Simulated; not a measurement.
The cost of calculations on C5H4FNO

C5H4FNO (SMILES O=C1CC(F)=CC=N1) has 12 atoms, and is taken here as neutral and with spin multiplicity 1. A run at the CCSD(T)/def2-SVP level (132 basis functions) finished in 29 s, on 4 threads of an Arm Neoverse V1. Every run below took under a minute.

Neighbour distances include: C–F 1.34 Å, C–O 1.22 Å, C–N 1.30 to 1.41 Å, C–C 1.36 to 1.55 Å. Single points, computed with an electronic-structure code. Hardware for each run: 4 threads of an Arm Neoverse V1.

Method   Basis                       Energy (hartree)  Correlation energy (hartree)  Wall time  Notes
MP2      def2-TZVPP (304 functions)  −421.99449        −1.44572                      8.7 s      8 frozen orbitals
CCSD(T)  def2-SVP (132 functions)    −421.29957        −1.24515                      29 s       8 frozen orbitals

No ratio is drawn from the two times, since the runs differ in settings.

Another geometry was used too. Neighbour distances include: C–F 1.34 Å, C–O 1.20 Å, C–N 1.28 to 1.39 Å, C–C 1.34 to 1.54 Å. Single point, run with an electronic-structure code. Settings: def2-SVP (132 functions); no search from other starts. r²SCAN-D4 took 2.0 s on 4 threads of an Arm Neoverse V1. Result: energy −422.18868 hartree.

The CCSD(T)/def2-SVP run was launched with:
    dft run input.yaml --threads 4 --pin off --max-ram 7830MiB --events-out events.jsonl --progress --plain --runs-dir runs

Each time is the wall time of a single run on a host shared with other jobs, which makes it rough. The program was a development build of December 2026, and later builds may differ in speed. Unless noted, its times include a search for a lower state from other starts. Results belong to these settings; their convergence is not shown here.
